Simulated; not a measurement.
# The cost of calculations on C2HGaO

C2HGaO (SMILES [C-]#[C][Ga][OH]) has 5 atoms, and is taken here with a charge of −1 and with spin multiplicity 2. A run at the r²SCAN-D4/def2-SVPD level (109 basis functions) took 4.5 s, on 2 threads of an Arm Neoverse V1. Every run below took under ten seconds.

Neighbour distances: Ga–O 1.82 Å, Ga–C 2.12 Å, C–C 1.22 Å, O–H 0.95 Å. Single points, computed with an electronic-structure code. Settings: unrestricted. Each run used 2 threads of an Arm Neoverse V1.
- r²SCAN-D4 (def2-SVPD, 109 functions; no search from other starts): 4.5 s; energy −2076.35984 hartree
- HF (STO-3G, 34 functions): 4.8 s; energy −2049.91626 hartree

No cost ratio is given, since the runs differ in settings. ⟨S²⟩ of the unrestricted determinant reaches 2.29, against 0.75 for a pure spin state.

The r²SCAN-D4/def2-SVPD run was launched with `dft run input.yaml --threads 2 --pin off --max-ram 4350MiB --events-out events.jsonl --progress --plain --runs-dir runs`.

Each time is the wall time of a single run on a host shared with other jobs, which makes it rough. The program was a development build of December 2026, and later builds may differ in speed. Unless noted, its times include a search for a lower state from other starts. The results hold for the settings shown, and need not be converged.
